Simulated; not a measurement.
# Timings for Al2Si2: PBE, CCSD(T) and more

Al2Si2 has 4 atoms, and is taken here as neutral and with spin multiplicity 1. A run at the CCSD(T)/def2-TZVPP level (168 basis functions) finished in 24 s, on 4 threads of an Arm Neoverse V2, building on an earlier run.

Neighbour distances: Si–Si 2.53 Å, Al–Si 2.33 to 2.47 Å. Single points, run with an electronic-structure code. Settings: no search from other starts; started from an earlier run. Each one ran with 4 threads of an Arm Neoverse V2.
- BLYP-D4 (def2-TZVP, 148 functions): 1.1 s; energy −1063.80184 hartree, HOMO–LUMO gap 0.22 eV
- PBE-D4 (def2-TZVP, 148 functions; also forces): 1.4 s; energy −1063.22482 hartree, HOMO–LUMO gap 0.24 eV, dipole 2.14 D
- B97M-V (def2-TZVP, 148 functions): 4.4 s; energy −1063.49903 hartree, HOMO–LUMO gap 0.46 eV
- r²SCAN-D4 (def2-TZVP, 148 functions): 3.0 s; energy −1063.65063 hartree, HOMO–LUMO gap 0.33 eV
- PBE0-D4 (def2-TZVP, 148 functions): 1.6 s; energy −1063.29891 hartree, HOMO–LUMO gap 1.56 eV
- CCSD(T) (def2-TZVPP, 168 functions; 20 frozen orbitals): 24 s; energy −1061.99107 hartree, correlation energy −0.41653 hartree

No ratio to PBE-D4/def2-TZVP is drawn for the higher levels, since the runs differ in settings.

The CCSD(T)/def2-TZVPP run was launched with `dft run in.yaml --threads 4 --pin off --events-out ev --progress --plain --max-ram 3916MiB`.

Times are wall-clock times, each measured once on a shared host, where other jobs can slow it. The program was a development build of December 2026, and later builds may differ in speed. Results belong to these settings; their convergence is not shown here.
